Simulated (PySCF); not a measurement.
# C11H14O2: results and run times by method

C11H14O2 (SMILES CC(C)(C)OC(=O)c1ccccc1) has 27 atoms, and is taken here as neutral and with spin multiplicity 1. An NMR calculation at the PBE0/pcSseg-2 level (664 basis functions) took 49 s in PySCF, on 2 threads of an AMD EPYC 7B13 (Zen 3). Every run below took under a minute.

Neighbour distances: C–O 1.21 to 1.45 Å, C–C 1.39 to 1.52 Å, C–H 1.09 to 1.10 Å. NMR calculations, run with PySCF 2.14.0 (with in-house routines). Settings: pcSseg-2 (664 functions); density fitting. Each run used 2 threads of an AMD EPYC 7B13 (Zen 3).
- KT3: 30 s; mean C shielding 81.8 ppm, mean H shielding 27.60 ppm, HOMO–LUMO gap 4.15 eV
- PBE0: 49 s; mean C shielding 76.7 ppm, mean H shielding 27.37 ppm, HOMO–LUMO gap 6.17 eV

No cost ratio is given, since the runs differ in settings.

Times are wall-clock times, each measured once on a host shared with other jobs, which makes it rough. Results belong to these settings; their convergence is not shown here.
